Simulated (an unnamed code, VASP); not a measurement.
# Timings for RbCa2Ta3O10: PBE and r²SCAN

The system is a crystal of composition RbCa2Ta3O10. A run at the r²SCAN level (16 atoms, 5×5×2 k mesh) finished in 14 min in VASP, with 1 MPI rank on an Intel Xeon Platinum 8488C (Sapphire Rapids).

Starting cell: 16 atoms, space group P4/mmm, edges of 3.857, 3.857 and 15.044 Å, angles of 90°, 13.99 Å³ per atom. Relaxation of the atoms, run with the unnamed code. Further output: populations and field gradients. Settings: plane waves to 420 eV with PAW; a 5×5×2 k mesh; no spin polarisation; PBE. Result: gap 2.41 eV.

Cell: 16 atoms, space group P4/mmm, edges of 3.857, 3.857 and 15.044 Å, angles of 90°, 13.99 Å³ per atom. Single point with forces, stress and field gradients, computed with VASP 6.6.1. Settings: plane waves to 520 eV with PAW (Ca_sv, O, Rb_sv, Ta_pv); a 5×5×2 k mesh; no spin polarisation. r²SCAN took 14 min with 1 MPI rank on an Intel Xeon Platinum 8488C (Sapphire Rapids). Result: gap 2.80 eV, pressure 3.7 GPa, largest force 0.244 eV/Å.

The time of r²SCAN includes a first step with PBE, which took 3.2 min.

Each step of the r²SCAN run was launched with `mpirun -np 1 vasp_std > vasp.out`.

Each time is the wall time of a single run on a host shared with other jobs, which makes it rough. Gaps are read on the k mesh, which can miss the band edges. The results hold for the settings shown, and need not be converged.
